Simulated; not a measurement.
# SnSi2HCl at 4 levels of theory: results, times and hardware

SnSi2HCl (SMILES Cl[Si]1=[Sn]=[SiH]1) has 5 atoms, and is taken here as neutral and with spin multiplicity 1. A run at the CCSD(T)/def2-SVP level (85 basis functions) finished in 2.4 s, on 1 thread of an AMD EPYC 9R45 (Zen 5). Every run below took under ten seconds.

Neighbour distances: Sn–Si 2.59 to 2.63 Å, Si–Cl 2.09 Å, Si–Si 2.17 Å, Si–H 1.52 Å. Single points, run with an electronic-structure code. Settings: core potential. Hardware for each run: 1 thread of an AMD EPYC 9R45 (Zen 5).
- PBE0 (def2-TZVPD, 197 functions; also forces): 5.4 s; energy −1253.75104 hartree, HOMO–LUMO gap 3.72 eV, dipole 1.84 D
- MP2 (def2-TZVPP, 190 functions; 19 frozen orbitals): 3.3 s; energy −1252.04540 hartree, correlation energy −0.72174 hartree
- CCSD(T) (def2-SVP, 85 functions; 19 frozen orbitals): 2.4 s; energy −1251.42005 hartree, correlation energy −0.46389 hartree

No ratio to PBE0/def2-TZVPD is drawn for MP2/def2-TZVPP or CCSD(T)/def2-SVP, since the runs differ in settings.

Another geometry was used too. Neighbour distances: Sn–Si 2.51 to 2.52 Å, Si–Cl 2.07 Å, Si–Si 2.25 Å, Si–H 1.48 Å. Single point, computed with an electronic-structure code. Settings: def2-SVP (85 functions); no search from other starts; core potential. r²SCAN-D4 took 1.2 s on 1 thread of an AMD EPYC 9R45 (Zen 5). Result: energy −1253.76842 hartree, HOMO–LUMO gap 2.45 eV.

The CCSD(T)/def2-SVP run was launched with `dft run input.yaml --threads 1 --pin off --max-ram 2610MiB --events-out events.jsonl --progress --plain --runs-dir runs`.

Times are wall-clock times, each measured once on a shared host, where other jobs can slow it. The program was a development build of December 2026, and later builds may differ in speed. Unless noted, its times include a search for a lower state from other starts. The results hold for the settings shown, and need not be converged.
